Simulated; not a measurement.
# How long does CCSD(T) take for C5H7N3S?

C5H7N3S (SMILES CCC=Nc1cnsn1) has 16 atoms, and is taken here as neutral and with spin multiplicity 1. A run at the CCSD(T)/def2-SVP level (165 basis functions) needed 83 s, on 4 threads of an Arm Neoverse V1. Every run below took under five minutes.

Neighbour distances: N–S 1.67 Å, C–N 1.29 to 1.39 Å, C–C 1.45 to 1.54 Å, C–H 1.10 to 1.11 Å. Single points, run with an electronic-structure code. Each run used 4 threads of an Arm Neoverse V1.

| Method | Basis | Energy (hartree) | Correlation energy (hartree) | Wall time | Notes |
| --- | --- | --- | --- | --- | --- |
| MP2 | def2-TZVPP (388 functions) | −755.97924 | −1.59408 | 22 s | 13 frozen orbitals |
| CCSD(T) | def2-SVP (165 functions) | −755.23818 | −1.40722 | 83 s | 13 frozen orbitals |

No ratio is drawn from the two times, since the runs differ in settings.

Another geometry was used too. Neighbour distances: N–S 1.62 to 1.63 Å, C–N 1.26 to 1.36 Å, C–C 1.43 to 1.53 Å, C–H 1.07 to 1.09 Å. Single point, run with an electronic-structure code. Settings: def2-SVP (165 functions); no search from other starts. r²SCAN-D4 took 3.3 s on 4 threads of an Arm Neoverse V1. Result: energy −756.53532 hartree.

The CCSD(T)/def2-SVP run was launched with `dft run input.yaml --threads 4 --pin off --max-ram 7830MiB --events-out events.jsonl --progress --plain --runs-dir runs`.

Each time is the wall time of a single run on a host shared with other jobs, which makes it rough. The program was a development build of December 2026, and later builds may differ in speed. Unless noted, its times include a search for a lower state from other starts. The results hold for the settings shown, and need not be converged.
